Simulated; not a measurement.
# Timings for Y3SbO7: PBE, r²SCAN and more

The system is a periodic cell of composition Y3SbO7. A run at the r²SCAN level (22 atoms, 4×4×3 k mesh) took 50 s, on 1 thread of an AMD EPYC 9R14 (Zen 4). Every run below took under a minute.

Cell: 22 atoms, space group Cmcm, edges of 6.427, 6.427 and 7.457 Å, angles of 90°, 90° and 109.5°, 13.20 Å³ per atom. Single points with forces and stress, run with an electronic-structure code. Settings: no spin polarisation.
- LDA (plane waves to 420 eV with PAW; 4×4×3 mesh; also populations and field gradients): 30 s on 1 thread of an AMD EPYC 9R14 (Zen 4); gap 3.07 eV, pressure −5.9 GPa, largest force 0.276 eV/Å
- PBE (plane waves to 420 eV with PAW; 4×4×4 mesh): 57 s on 1 thread of an Arm Neoverse V1; gap 3.22 eV, pressure 4.2 GPa, largest force 0.386 eV/Å
- r²SCAN (plane waves to 500 eV with PAW; 4×4×3 mesh; also populations and field gradients): 50 s on 1 thread of an AMD EPYC 9R14 (Zen 4); gap 3.83 eV, pressure 0.1 GPa, largest force 0.029 eV/Å

No ratio to PBE is drawn for r²SCAN, since the runs differ in hardware and settings.

The r²SCAN run was launched with `dft run input.yaml --threads 1 --pin off --max-ram 2560MiB --backend cpu --events-out ev --progress --plain --runs-dir out`.

Times are wall-clock times, each measured once on a shared host, where other jobs can slow it. The program was a development build of December 2026, and later builds may differ in speed. Gaps are read on the k mesh, which can miss the band edges. Results belong to these settings; their convergence is not shown here.
